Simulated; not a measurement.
# What PBE and B3LYP cost for InN2H5

InN2H5 has 8 atoms, and is taken here with a charge of −1 and with spin multiplicity 2. A run at the B3LYP/def2-TZVP level (142 basis functions) finished in 5.7 s, on 1 thread of an Arm Neoverse V2.

Neighbour distances: In–N 2.20 to 2.21 Å, In–H 1.83 Å, N–H 1.03 Å. Single points, computed with an electronic-structure code. Settings: def2-TZVP (142 functions); unrestricted; core potential. Each one ran with 1 thread of an Arm Neoverse V2.

| Method | Energy (hartree) | Wall time |
| --- | --- | --- |
| PBE | −302.56618 | 4.2 s |
| HF | −301.04866 | 2.5 s |
| B3LYP | −302.77676 | 5.7 s |

No ratio to PBE is drawn for B3LYP, because of searches for a lower state.

The B3LYP run was launched with `dft run input.yaml --threads 1 --pin off --max-ram 3480MiB --events-out events.jsonl --progress --plain --runs-dir runs`.

Times are wall-clock times, each measured once on a shared host, where other jobs can slow it. The program was a development build of December 2026, and later builds may differ in speed. Unless noted, its times include a search for a lower state from other starts. Results belong to these settings; their convergence is not shown here.
